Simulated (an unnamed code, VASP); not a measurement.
What PBE and HSE06 cost for Ga2AsN

The system is a crystal of composition Ga2AsN. A run at the HSE06 level (4 atoms, 4×4×2 k mesh) took 22 min in VASP, with 1 MPI rank on an Intel Xeon Platinum 8375C (Ice Lake).

Cell: 4 atoms, space group P4/mmm, edges of 3.464, 3.464 and 4.845 Å, angles of 90°, 14.53 Å³ per atom. Single points with forces and stress, computed with VASP 6.6.1. Settings: plane waves to 520 eV with PAW (As, Ga_d, N); no spin polarisation.

Method  k mesh  Gap (eV)  Pressure (GPa)  Wall time  Hardware                                          Notes
PBE     8×8×6   none      4.7             54 s       1 MPI rank, Intel Xeon 6975P-C (Granite Rapids)   also fields on a grid
r²SCAN  8×8×6   none      0.1             2.3 min    1 MPI rank, Intel Xeon 6975P-C (Granite Rapids)   also fields on a grid
HSE06   4×4×2   none      −0.3            22 min     1 MPI rank, Intel Xeon Platinum 8375C (Ice Lake)

No ratio to PBE is drawn for r²SCAN or HSE06, because of different hardware or settings or possibly different loads on the hosts. The times of r²SCAN and HSE06 include a first step with PBE, which took 29 s and 18 s.

Starting cell: 4 atoms, space group P4/mmm, edges of 3.502, 3.502 and 4.936 Å, angles of 90°, 15.13 Å³ per atom. Relaxation of cell and atoms, run with the unnamed code. Further output: fields on a grid. Settings: plane waves to 500 eV with PAW; a 6×6×6 k mesh; no spin polarisation; r²SCAN. Result: relaxed volume 14.53 Å³/atom, no gap.

Each step of the HSE06 run was launched with:
    mpirun -np 1 vasp_std > vasp.out

Times are wall-clock times, each measured once on a host shared with other jobs, which makes it rough. The 4×4×2 mesh is coarse, and a denser one would cost more. The results hold for the settings shown, and need not be converged.
